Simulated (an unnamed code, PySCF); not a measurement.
# What r²SCAN and CCSD(T) cost for C5H7F3O

C5H7F3O (SMILES FC(F)(F)C1CCOC1) has 16 atoms, and is taken here as neutral and with spin multiplicity 1. A run at the CCSD(T)/def2-SVP level (161 basis functions) needed 80 s in the unnamed code, on 4 threads of an Arm Neoverse V1.

Neighbour distances: C–F 1.34 to 1.35 Å, C–O 1.41 Å, C–C 1.51 to 1.56 Å, C–H 1.10 to 1.11 Å. Single points, computed with the unnamed code. Hardware for each run: 4 threads of an Arm Neoverse V1.
- MP2 (def2-TZVPP, 377 functions; 9 frozen orbitals): 13 s; energy −568.64256 hartree, correlation energy −1.80552 hartree
- CCSD(T) (def2-SVP, 161 functions; 9 frozen orbitals): 80 s; energy −567.66641 hartree, correlation energy −1.50702 hartree

No ratio is drawn from the two times, since the runs differ in settings.

Another geometry was used too. Neighbour distances: C–F 1.34 Å, C–O 1.40 Å, C–C 1.51 to 1.55 Å, C–H 1.10 to 1.11 Å. NMR calculation, run with PySCF 2.14.0 (with in-house routines). Settings: pcSseg-1 (188 functions); density fitting; ωB97X-D. Result: mean C shielding 115.3 ppm, mean H shielding 28.39 ppm, HOMO–LUMO gap 12.57 eV.

Another geometry was used too. Neighbour distances: C–F 1.34 Å, C–O 1.40 to 1.41 Å, C–C 1.52 to 1.55 Å, C–H 1.09 to 1.10 Å. Single point, run with the unnamed code. Settings: def2-SVP (161 functions); no search from other starts. r²SCAN-D4 took 2.3 s on 4 threads of an Arm Neoverse V1. Result: energy −568.79917 hartree.

The CCSD(T)/def2-SVP run was launched with `dft run input.yaml --threads 4 --pin off --max-ram 7830MiB --events-out events.jsonl --progress --plain --runs-dir runs`.

Each time is the wall time of a single run on a host shared with other jobs, which makes it rough. The unnamed code was a development build of December 2026, and later builds may differ in speed. Unless noted, its times include a search for a lower state from other starts. Results belong to these settings; their convergence is not shown here.
